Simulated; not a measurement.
C4H5Cl2FO at 3 levels of theory: results, times and hardware

C4H5Cl2FO (SMILES CC(=O)CC(F)(Cl)Cl) has 13 atoms, and is taken here as neutral and with spin multiplicity 1. A run at the CCSD(T)/def2-SVP level (145 basis functions) needed 41 s, on 4 threads of an Arm Neoverse V1.

Neighbour distances include: C–Cl 1.80 Å, C–F 1.35 Å, C–O 1.21 Å, C–C 1.51 to 1.54 Å. Single points, computed with an electronic-structure code. Each run used 4 threads of an Arm Neoverse V1.

Method   Basis                       Energy (hartree)  Correlation energy (hartree)  Wall time  Notes
MP2      def2-TZVPP (340 functions)  −1249.34710       −1.51938                      12 s       16 frozen orbitals
CCSD(T)  def2-SVP (145 functions)    −1248.39888       −1.27788                      41 s       16 frozen orbitals

No cost ratio is given, since the runs differ in settings.

Another geometry was used too. Neighbour distances include: C–Cl 1.78 to 1.79 Å, C–F 1.35 Å, C–O 1.20 Å, C–C 1.50 to 1.54 Å. Single point, computed with an electronic-structure code. Settings: def2-SVP (145 functions); no search from other starts. r²SCAN-D4 took 2.4 s on 4 threads of an Arm Neoverse V1. Result: energy −1250.13172 hartree.

The CCSD(T)/def2-SVP run was launched with:
    dft run input.yaml --threads 4 --pin off --max-ram 7830MiB --events-out events.jsonl --progress --plain --runs-dir runs

Times are wall-clock times, each measured once on a shared host, where other jobs can slow it. The times of the program are those of a development build of December 2026. Unless noted, its times include a search for a lower state from other starts. The results hold for the settings shown, and need not be converged.
